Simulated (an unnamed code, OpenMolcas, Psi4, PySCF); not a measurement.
# AlO at 17 levels of theory: results, times and hardware

AlO has 2 atoms, and is taken here with a charge of +1 and with spin multiplicity 1.

Neighbour distances: Al–O 1.73 Å. Single points, computed with the unnamed code.

| Method | Basis | Energy (hartree) | Correlation energy (hartree) | Wall time | Hardware | Notes |
| --- | --- | --- | --- | --- | --- | --- |
| PBE | cc-pVTZ (64 functions) | −317.07018 | – | 9.5 s | 1 thread, Arm Neoverse V2 | unrestricted |
| r²SCAN | cc-pVTZ (64 functions) | −317.22294 | – | 20 s | 1 thread, Arm Neoverse V2 | unrestricted; also forces |
| HF | cc-pVTZ (64 functions) | −316.48716 | – | 1.6 s | 1 thread, Arm Neoverse V2 | unrestricted |
| B3LYP | cc-pVTZ (64 functions) | −317.30343 | – | 6.0 s | 1 thread, Arm Neoverse V2 | unrestricted |
| PBE0 | cc-pVTZ (64 functions) | −317.08890 | – | 4.4 s | 1 thread, Arm Neoverse V2 | unrestricted; also forces |
| r²SCAN0 | cc-pVTZ (64 functions) | −317.20775 | – | 12 s | 1 thread, Arm Neoverse V2 | unrestricted |
| B2PLYP | cc-pVTZ (64 functions) | −317.12493 | – | 7.0 s | 1 thread, Arm Neoverse V2 | 6 frozen orbitals; unrestricted |
| RPA@PBE | cc-pVTZ (64 functions) | −316.84785 | −0.44168 | 12 s | 1 thread, Arm Neoverse V2 | 6 frozen orbitals; unrestricted |
| FIC-NEVPT4(SD)(2,5) | def2-SVP (32 functions) | −316.47569 | – | 3.7 s | 1 thread, Arm Neoverse V2 | frozen core |
| CCSD(T) | def2-mTZVP (46 functions) | −316.76906 | −0.28720 | 32 s | 1 thread, Intel Xeon at 2.5 GHz | no frozen orbitals; unrestricted; no search from other starts; density fitting; also forces |
| full CI | cc-pVDZ (32 functions) | −316.63075 | – | 30 s | 1 × NVIDIA H100 + 2 threads, AMD EPYC 7R13 (Zen 3) | 6 frozen orbitals |

No ratio to PBE/cc-pVTZ is drawn for the higher levels, because of different hardware or settings or searches for a lower state. ⟨S²⟩ of the unrestricted determinant reaches 1.01, against 0.00 for a pure spin state.

Another geometry was used too. Neighbour distances: Al–O 1.57 Å. Single points, computed with PySCF 2.14.0. Settings: STO-3G (14 functions). Each one ran with 1 thread of an Arm Neoverse V1.

| Method | Energy (hartree) | Correlation energy (hartree) | HOMO–LUMO gap (eV) | Notes |
| --- | --- | --- | --- | --- |
| PBE | −313.14197 | – | 0.31 |  |
| r²SCAN | −313.30325 | – | 0.66 |  |
| HF | −312.54109 | – | 11.66 |  |
| PBE0 | −313.16667 | – | 2.94 |  |
| B2PLYP | −313.15962 | – | – | 6 frozen orbitals |
| MP2 | −312.64373 | −0.10264 | – | 6 frozen orbitals |
| CISD | −312.67558 | −0.13449 | – | 6 frozen orbitals |
| CCSD(T) | −312.68849 | −0.14740 | – | 6 frozen orbitals |
| CCSDTQ | −312.69102 | −0.14993 | – | 6 frozen orbitals |

No ratio to PBE is drawn for the higher levels, because of a very short run. CCSDTQ lies 2.53 millihartree below CCSD(T). The T1 diagnostic reaches 0.073, so coupled cluster is less dependable here than usual.

Another geometry was used too. Neighbour distances: Al–O 1.62 Å. Single points, computed with Psi4 1.11. Settings: def2-TZVPPD (88 functions). Each run used 1 thread of an Intel Xeon at 2.5 GHz (Skylake/Cascade Lake).

| Method | Energy (hartree) | Correlation energy (hartree) | HOMO–LUMO gap (eV) | Notes |
| --- | --- | --- | --- | --- |
| PBE | −317.07487 | – | 0.33 |  |
| r²SCAN | −317.21049 | – | 0.69 | also forces |
| HF | −316.39352 | – | 9.70 |  |
| HSE06 | −317.09633 | – | 1.91 | also forces |
| DSD-PBEP86 | −316.90664 | – | – | 6 frozen orbitals; density fitting for correlation |
| MP2 | −316.71486 | −0.32134 | – | 6 frozen orbitals |
| MP3 | −316.68980 | −0.29628 | – | 6 frozen orbitals |
| CCSD(T) | −316.72748 | −0.33396 | – | 6 frozen orbitals |

No ratio to PBE is drawn for the higher levels, since the runs differ in settings. MP2 gives 96 % of the correlation energy of CCSD(T). A busy host probably lengthened the run of CCSD(T).

The geometry is the same as just above. Single points, run with OpenMolcas 26.06.

| Method | Basis | Energy (hartree) | Correlation energy (hartree) | HOMO–LUMO gap (eV) | Hardware | Notes |
| --- | --- | --- | --- | --- | --- | --- |
| PBE | def2-TZVPPD (88 functions) | −317.07487 | – | 0.33 | 1 thread, Arm Neoverse V2 |  |
| r²SCAN | def2-TZVPPD (88 functions) | −317.21051 | – | 0.69 | 1 thread, Arm Neoverse V2 |  |
| HF | def2-TZVPPD (88 functions) | −316.39352 | – | 9.70 | 1 thread, Arm Neoverse V2 |  |
| B3LYP | def2-TZVPPD (88 functions) | −317.29550 | – | 2.21 | 1 thread, Arm Neoverse V2 |  |
| B2PLYP | def2-TZVPPD (88 functions) | −317.12876 | – | – | 1 thread, Arm Neoverse V2 | 6 frozen orbitals |
| MP2 | def2-TZVPPD (88 functions) | −316.71486 | −0.32134 | – | 1 thread, Arm Neoverse V2 | 6 frozen orbitals |
| CISD | STO-3G (14 functions) | −312.67670 | −0.13085 | – | 1 thread, Arm Neoverse V1 | 6 frozen orbitals |
| CCSD(T) | def2-TZVPPD (88 functions) | −316.72748 | −0.33396 | – | 1 thread, Arm Neoverse V2 | 6 frozen orbitals |

MP2/def2-TZVPPD gives 96 % of the correlation energy of CCSD(T)/def2-TZVPPD.

The CCSD(T)/def2-TZVPPD (Psi4) run was launched with `python run_ase.py`.

Times are wall-clock times, each measured once on a shared host, where other jobs can slow it. Other jobs may have used the GPU too. The times of the unnamed code are those of a development build of December 2026. Unless noted, its times include a search for a lower state from other starts. The results hold for the settings shown, and need not be converged.
